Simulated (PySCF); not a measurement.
# C6H6O4 at 3 levels of theory: results, times and hardware

C6H6O4 (SMILES CC(=O)OC1C=C1C(=O)O) has 16 atoms, and is taken here as neutral and with spin multiplicity 1. A TDDFT calculation at the PBE0/def2-SVPD level (260 basis functions) needed 1.9 min in PySCF, on 1 thread of an Arm Neoverse N1.

Neighbour distances: C–O 1.20 to 1.42 Å, C–C 1.31 to 1.50 Å, O–H 0.97 Å, C–H 1.06 to 1.09 Å. TDDFT calculations with polarisability, run with PySCF 2.14.0 (with in-house routines). Settings: density fitting.
- revPBE (def2-SVPD, 260 functions; 6 singlets; Tamm–Dancoff): 92 s on 1 thread of an Arm Neoverse N1; lowest singlet excitation 3.49 eV, HOMO–LUMO gap 3.40 eV
- LC-ωPBE (IGLO-II, 256 functions; 6 singlets; continuum solvent, benzene): 55 s on 1 thread of an Arm Neoverse V1; lowest singlet excitation 4.90 eV, HOMO–LUMO gap 11.11 eV
- PBE0 (def2-SVPD, 260 functions; 6 singlets and 2 triplets; also fields on a grid): 1.9 min on 1 thread of an Arm Neoverse N1; lowest singlet excitation 4.39 eV, HOMO–LUMO gap 5.93 eV

No ratio to revPBE/def2-SVPD is drawn for LC-ωPBE/IGLO-II or PBE0/def2-SVPD, since the runs differ in hardware or settings.

Times are wall-clock times, each measured once on a host shared with other jobs, which makes it rough. Results belong to these settings; their convergence is not shown here.
